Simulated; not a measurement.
# The cost of calculations on BHS2

BHS2 has 4 atoms, and is taken here with a charge of +1 and with spin multiplicity 2. A run at the CCSDT(Q)/cc-pVDZ level (55 basis functions) took 2.5 min, on 1 thread of an AMD EPYC 7B13 (Zen 3). Every run below took under five minutes.

Neighbour distances: B–S 1.61 to 1.76 Å, S–H 1.35 Å. Single points, run with an electronic-structure code. Each run used 1 thread of an AMD EPYC 7B13 (Zen 3).

| Method | Basis | Energy (hartree) | Correlation energy (hartree) | Wall time | Notes |
| --- | --- | --- | --- | --- | --- |
| LDA | cc-pVDZ (55 functions) | −818.49077 | – | 1.1 s | unrestricted |
| PBE | cc-pVDZ (55 functions) | −821.14650 | – | 2.2 s | unrestricted |
| r²SCAN | cc-pVDZ (55 functions) | −821.45388 | – | 4.4 s | unrestricted |
| HF | cc-pVDZ (55 functions) | −820.05058 | – | 3.1 s | unrestricted |
| B3LYP | cc-pVDZ (55 functions) | −821.56037 | – | 2.1 s | unrestricted |
| PBE0 | cc-pVDZ (55 functions) | −821.20914 | – | 2.2 s | unrestricted |
| ωB97M-V | cc-pVDZ (55 functions) | −821.46694 | – | 10 s | unrestricted |
| B2PLYP | cc-pVDZ (55 functions) | −821.21894 | – | 3.2 s | 11 frozen orbitals; unrestricted |
| MP2 | STO-3G (24 functions) | −811.22611 | −0.10528 | 0.42 s | 11 frozen orbitals; unrestricted; also forces |
| RPA@PBE | cc-pVDZ (55 functions) | −820.56215 | −0.54881 | 3.2 s | 11 frozen orbitals; unrestricted |
| MRCISD+Q(5,7) | STO-3G (24 functions) | −811.26576 | – | 3.4 s | frozen core; restricted open-shell |
| CCSD(T) | cc-pVDZ (55 functions) | −820.40856 | −0.35797 | 4.4 s | 11 frozen orbitals; unrestricted |
| CCSDT(Q) | cc-pVDZ (55 functions) | −820.41185 | −0.36127 | 2.5 min | 11 frozen orbitals; unrestricted |

No ratio to PBE/cc-pVDZ is drawn for the higher levels, because of different settings or searches for a lower state. ⟨S²⟩ of the unrestricted determinant reaches 0.99, against 0.75 for a pure spin state. CCSDT(Q)/cc-pVDZ lies 3.29 millihartree below CCSD(T)/cc-pVDZ. The T1 diagnostic reaches 0.046, so coupled cluster is less dependable here than usual. A busy host probably lengthened the run of HF/cc-pVDZ.

The CCSDT(Q)/cc-pVDZ run was launched with `dft run in.yaml --threads 1 --pin off --events-out ev --progress --plain --max-ram 2393MiB`.

Each time is the wall time of a single run on a shared host, where other jobs can slow it. The program was a development build of December 2026, and later builds may differ in speed. Unless noted, its times include a search for a lower state from other starts. Results belong to these settings; their convergence is not shown here.
